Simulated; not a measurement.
What PBE and CCSD(T) cost for Cd3S4

Cd3S4 has 7 atoms, and is taken here as neutral and with spin multiplicity 1. A run at the CCSD(T)/def2-SVP level (165 basis functions) needed 2.6 min, on 4 threads of an Arm Neoverse V2, building on an earlier run. Every run below took under five minutes.

Neighbour distances: Cd–Cd 3.20 Å, Cd–S 2.38 to 2.40 Å, S–S 2.15 Å. Single points, computed with an electronic-structure code. Settings: core potential. Each run used 4 threads of an Arm Neoverse V2.

Method      Basis                      Energy (hartree)  Correlation energy (hartree)  HOMO–LUMO gap (eV)  Dipole (D)  Wall time  Notes
BLYP-D4     def2-TZVP (268 functions)  −2096.21376       –                             2.36                –           4.3 s      no search from other starts; started from an earlier run
PBE-D4      def2-TZVP (268 functions)  −2095.66514       –                             2.45                –           3.8 s      no search from other starts; started from an earlier run
r²SCAN-D4   def2-TZVP (268 functions)  −2096.38530       –                             2.80                –           12 s       no search from other starts; started from an earlier run
HF          def2-TZVP (268 functions)  −2094.79605       –                             –                   1.16        8.5 s      scalar-relativistic; also forces
PBE0-D4     def2-TZVP (268 functions)  −2095.75102       –                             4.21                0.83        14 s       no search from other starts; started from an earlier run; also forces
r²SCANh-D4  def2-TZVP (268 functions)  −2096.32988       –                             3.45                –           16 s       no search from other starts; started from an earlier run
ωB97M-V     def2-TZVP (268 functions)  −2096.04550       –                             7.87                –           24 s       no search from other starts; started from an earlier run
MP2         def2-TZVP (268 functions)  −2093.13064       −2.18950                      –                   –           8.5 s      20 frozen orbitals; no search from other starts; started from an earlier run
RPA@PBE     def2-TZVP (268 functions)  −2093.87845       −3.06990                      –                   –           13 s       20 frozen orbitals; no search from other starts; started from an earlier run
CCSD(T)     def2-SVP (165 functions)   −2091.93917       −1.65858                      –                   –           2.6 min    20 frozen orbitals; no search from other starts; started from an earlier run

No ratio to PBE-D4/def2-TZVP is drawn for the higher levels, because of different settings or a start from an earlier run.

The CCSD(T)/def2-SVP run was launched with:
    dft run in.yaml --threads 4 --pin off --events-out ev --progress --plain --max-ram 4787MiB

Each time is the wall time of a single run on a shared host, where other jobs can slow it. The times of the program are those of a development build of December 2026. Unless noted, its times include a search for a lower state from other starts. The results hold for the settings shown, and need not be converged.
